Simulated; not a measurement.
What PBE0 and CCSD(T) cost for CH4AuFOSi

CH4AuFOSi has 9 atoms, and is taken here as neutral and with spin multiplicity 1. A run at the CCSD(T)/def2-SVP level (112 basis functions) finished in 25 s, on 2 threads of an Arm Neoverse V1. Every run below took under a minute.

Neighbour distances include: Au–Si 2.23 Å, Au–F 1.97 Å, Si–O 1.99 Å, Si–C 1.88 Å. Single points, computed with an electronic-structure code. Settings: core potential. Each one ran with 2 threads of an Arm Neoverse V1.

Method   Basis                       Energy (hartree)  Correlation energy (hartree)  HOMO–LUMO gap (eV)  Dipole (D)  Wall time  Notes
PBE0     def2-TZVPD (239 functions)  −640.56969        –                             5.53                8.37        10 s       also forces
MP2      def2-TZVPP (247 functions)  −639.73831        −1.43249                      –                   –           6.3 s      8 frozen orbitals
CCSD(T)  def2-SVP (112 functions)    −638.93968        −1.01966                      –                   –           25 s       8 frozen orbitals

No ratio to PBE0/def2-TZVPD is drawn for MP2/def2-TZVPP or CCSD(T)/def2-SVP, since the runs differ in settings.

The CCSD(T)/def2-SVP run was launched with:
    dft run input.yaml --threads 2 --pin off --max-ram 4350MiB --events-out events.jsonl --progress --plain --runs-dir runs

Each time is the wall time of a single run on a shared host, where other jobs can slow it. The program was a development build of December 2026, and later builds may differ in speed. Unless noted, its times include a search for a lower state from other starts. The results hold for the settings shown, and need not be converged.
